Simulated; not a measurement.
# GeSi2HF: results and run times by method

GeSi2HF (SMILES F[Si][Si]#[GeH]) has 5 atoms, and is taken here as neutral and with spin multiplicity 3, which need not be its ground state. A run at the r²SCAN-D4/def2-SVP level (87 basis functions) needed 2.7 s, on 2 threads of an Intel Xeon Platinum 8375C (Ice Lake). Every run below took under ten seconds.

Neighbour distances: Ge–Si 2.35 Å, Si–Si 2.24 Å, Si–F 1.68 Å, Ge–H 1.66 Å. Single points, run with an electronic-structure code. Settings: unrestricted. Each one ran with 2 threads of an Intel Xeon Platinum 8375C (Ice Lake).

| Method | Basis | Energy (hartree) | Wall time | Notes |
| --- | --- | --- | --- | --- |
| r²SCAN-D4 | def2-SVP (87 functions) | −2755.73305 | 2.7 s | no search from other starts |
| HF | STO-3G (42 functions) | −2721.40669 | 1.6 s |  |

No cost ratio is given, since the runs differ in settings. ⟨S²⟩ of the unrestricted determinant reaches 2.22, against 2.00 for a pure spin state.

The r²SCAN-D4/def2-SVP run was launched with `dft run input.yaml --threads 2 --pin off --max-ram 4350MiB --events-out events.jsonl --progress --plain --runs-dir runs`.

Times are wall-clock times, each measured once on a shared host, where other jobs can slow it. The program was a development build of December 2026, and later builds may differ in speed. Unless noted, its times include a search for a lower state from other starts. The results hold for the settings shown, and need not be converged.
